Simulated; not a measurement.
# How long does CCSD(T) take for Si2F3?

Si2F3 (SMILES F[Si-](F)(F)=[Si]) has 5 atoms, and is taken here with a charge of −1 and with spin multiplicity 1. A run at the CCSD(T)/def2-SVPD level (117 basis functions) finished in 51 s, on 2 threads of an Intel Xeon Platinum 8375C (Ice Lake). Every run below took under a minute.

Neighbour distances: Si–Si 2.30 Å, Si–F 1.66 to 1.67 Å. Single points, computed with an electronic-structure code. Each one ran with 2 threads of an Intel Xeon Platinum 8375C (Ice Lake).
- PBE0 (def2-TZVPD, 206 functions; also forces): 19 s; energy −878.31016 hartree, HOMO–LUMO gap 1.33 eV
- MP2 (def2-TZVPPD, 216 functions; 13 frozen orbitals): 24 s; energy −877.46027 hartree, correlation energy −0.97146 hartree
- CCSD(T) (def2-SVPD, 117 functions; 13 frozen orbitals): 51 s; energy −876.72928 hartree, correlation energy −0.81454 hartree

No ratio to PBE0/def2-TZVPD is drawn for MP2/def2-TZVPPD or CCSD(T)/def2-SVPD, since the runs differ in settings.

Another geometry was used too. Neighbour distances: Si–Si 2.18 Å, Si–F 1.66 Å. Single point, computed with an electronic-structure code. Settings: def2-SVPD (117 functions); no search from other starts. r²SCAN-D4 took 9.3 s on 2 threads of an Intel Xeon Platinum 8375C (Ice Lake). Result: energy −878.08801 hartree.

The CCSD(T)/def2-SVPD run was launched with `dft run input.yaml --threads 2 --pin off --max-ram 4350MiB --events-out events.jsonl --progress --plain --runs-dir runs`.

Each time is the wall time of a single run on a shared host, where other jobs can slow it. The times of the program are those of a development build of December 2026. Unless noted, its times include a search for a lower state from other starts. The results hold for the settings shown, and need not be converged.
